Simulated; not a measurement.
# What B3LYP5 and revPBE0 cost for CH8BNSi

CH8BNSi has 12 atoms, and is taken here as neutral and with spin multiplicity 3, which need not be its ground state. A run at the revPBE0/cc-pVTZ level (236 basis functions) needed 5.5 s, on 2 threads of an Arm Neoverse V1. Every run below took under five minutes.

Neighbour distances include: B–Si 2.06 Å, C–N 1.32 Å, B–C 1.51 Å, Si–H 1.49 Å. Single points, run with an electronic-structure code. Hardware for each run: 2 threads of an Arm Neoverse V1.

| Method | Basis | Energy (hartree) | Dipole (D) | Wall time | Notes |
| --- | --- | --- | --- | --- | --- |
| B3LYP5 | def2-mTZVPP (129 functions) | −411.78383 | 2.95 | 10 s | unrestricted; density fitting; also forces |
| revPBE0 | cc-pVTZ (236 functions) | −411.80542 | 3.04 | 5.5 s | unrestricted; density fitting; also forces |
| ωB97 | ANO-RCC-VTZP (236 functions) | −412.54096 | – | 4.5 min | restricted open-shell |

No ratio to B3LYP5/def2-mTZVPP is drawn for revPBE0/cc-pVTZ or ωB97/ANO-RCC-VTZP, since the runs differ in settings.

The revPBE0/cc-pVTZ run was launched with `dft run in.yaml --threads 2 --pin off --events-out ev --progress --plain --max-ram 4352MiB`.

Each time is the wall time of a single run on a host shared with other jobs, which makes it rough. The program was a development build of December 2026, and later builds may differ in speed. Unless noted, its times include a search for a lower state from other starts. Results belong to these settings; their convergence is not shown here.
